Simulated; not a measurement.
# The cost of calculations on C3H7LiO

C3H7LiO (SMILES [Li][O]C(C)C) has 12 atoms, and is taken here as neutral and with spin multiplicity 1. A run at the CCSD(T)/def2-SVP level (100 basis functions) took 5.4 s, on 2 threads of an Intel Xeon Platinum 8488C (Sapphire Rapids). Every run below took under ten seconds.

Neighbour distances: C–O 1.38 Å, C–C 1.54 Å, Li–O 1.58 Å, C–H 1.09 to 1.11 Å. Single points, run with an electronic-structure code. Each run used 2 threads of an Intel Xeon Platinum 8488C (Sapphire Rapids).

| Method | Basis | Energy (hartree) | Correlation energy (hartree) | HOMO–LUMO gap (eV) | Dipole (D) | Wall time | Notes |
| --- | --- | --- | --- | --- | --- | --- | --- |
| PBE0 | def2-TZVPD (231 functions) | −201.13737 | – | 4.78 | 5.42 | 4.8 s | also forces |
| MP2 | def2-TZVPP (241 functions) | −200.91044 | −0.81638 | – | – | 3.9 s | 4 frozen orbitals |
| CCSD(T) | def2-SVP (100 functions) | −200.56834 | −0.69762 | – | – | 5.4 s | 4 frozen orbitals |

No ratio to PBE0/def2-TZVPD is drawn for MP2/def2-TZVPP or CCSD(T)/def2-SVP, since the runs differ in settings.

Another geometry was used too. Neighbour distances: C–O 1.38 Å, C–C 1.53 Å, Li–O 1.54 Å, C–H 1.09 to 1.11 Å. Single point, run with an electronic-structure code. Settings: def2-SVP (100 functions); no search from other starts. r²SCAN-D4 took 2.3 s on 2 threads of an Intel Xeon Platinum 8488C (Sapphire Rapids). Result: energy −201.03979 hartree.

The CCSD(T)/def2-SVP run was launched with `dft run input.yaml --threads 2 --pin off --max-ram 4350MiB --events-out events.jsonl --progress --plain --runs-dir runs`.

Times are wall-clock times, each measured once on a shared host, where other jobs can slow it. The times of the program are those of a development build of December 2026. Unless noted, its times include a search for a lower state from other starts. The results hold for the settings shown, and need not be converged.
